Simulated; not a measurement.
# Timings for CH4OSe: PBE, CCSD(T) and more

CH4OSe has 7 atoms, and is taken here as neutral and with spin multiplicity 1. A run at the CCSD(T)/def2-TZVPP level (166 basis functions) needed 31 s, on 2 threads of an AMD EPYC 9R14 (Zen 4). Every run below took under a minute.

Neighbour distances: C–O 1.31 Å, Se–H 1.46 to 1.49 Å, O–H 0.97 Å, C–H 1.11 Å. No bond of normal length joins CH2O and H2Se, which come within 2.56 Å. Single points, run with an electronic-structure code. Settings: def2-TZVPP (166 functions). Each run used 2 threads of an AMD EPYC 9R14 (Zen 4).
- PBE-D4: 1.0 s; energy −2516.73013 hartree
- r²SCAN-D4: 2.0 s; energy −2517.14434 hartree
- B3LYP-D4: 1.6 s; energy −2517.26822 hartree
- PBE0-D4: 1.5 s; energy −2516.80518 hartree, HOMO–LUMO gap 4.83 eV
- ωB97M-V: 4.3 s; energy −2517.03467 hartree
- CCSD(T) (11 frozen orbitals): 31 s; energy −2515.56951 hartree, correlation energy −0.73567 hartree

On like hardware and at like settings, r²SCAN-D4 took about 2.0 times as long as PBE-D4, ωB97M-V about 4.3 times and CCSD(T) about 31 times.

The CCSD(T) run was launched with `dft run in.yaml --threads 2 --pin off --events-out ev --progress --plain --max-ram 4352MiB`.

Times are wall-clock times, each measured once on a host shared with other jobs, which makes it rough. The times of the program are those of a development build of December 2026. Unless noted, its times include a search for a lower state from other starts. The results hold for the settings shown, and need not be converged.
